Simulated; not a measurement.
# How long does CCSD(T) take for Si2H3OCl?

Si2H3OCl has 7 atoms, and is taken here as neutral and with spin multiplicity 1. A run at the CCSD(T)/def2-TZVPP level (199 basis functions) needed 79 s, on 2 threads of an Arm Neoverse V1.

Neighbour distances include: Si–Si 2.10 Å, Si–O 1.65 Å, Cl–H 1.29 Å, Si–H 1.66 to 1.72 Å. No bond of normal length joins Si2H2O and HCl, which come within 1.95 Å. Single points, computed with an electronic-structure code. Settings: def2-TZVPP (199 functions). Hardware for each run: 2 threads of an Arm Neoverse V1.

| Method | Energy (hartree) | Correlation energy (hartree) | HOMO–LUMO gap (eV) | Wall time | Notes |
| --- | --- | --- | --- | --- | --- |
| PBE-D4 | −1115.67710 | – | – | 2.7 s |  |
| r²SCAN-D4 | −1116.10840 | – | – | 6.0 s |  |
| B3LYP-D4 | −1116.29429 | – | – | 3.5 s |  |
| PBE0-D4 | −1115.75664 | – | 3.73 | 3.9 s |  |
| ωB97M-V | −1116.13858 | – | – | 13 s |  |
| CCSD(T) | −1114.71991 | −0.75258 | – | 79 s | 16 frozen orbitals |

On like hardware and at like settings, r²SCAN-D4 took about 2.2 times as long as PBE-D4, ωB97M-V about 4.6 times and CCSD(T) about 29 times.

The CCSD(T) run was launched with `dft run in.yaml --threads 2 --pin off --events-out ev --progress --plain --max-ram 4352MiB`.

Times are wall-clock times, each measured once on a shared host, where other jobs can slow it. The program was a development build of December 2026, and later builds may differ in speed. Unless noted, its times include a search for a lower state from other starts. The results hold for the settings shown, and need not be converged.
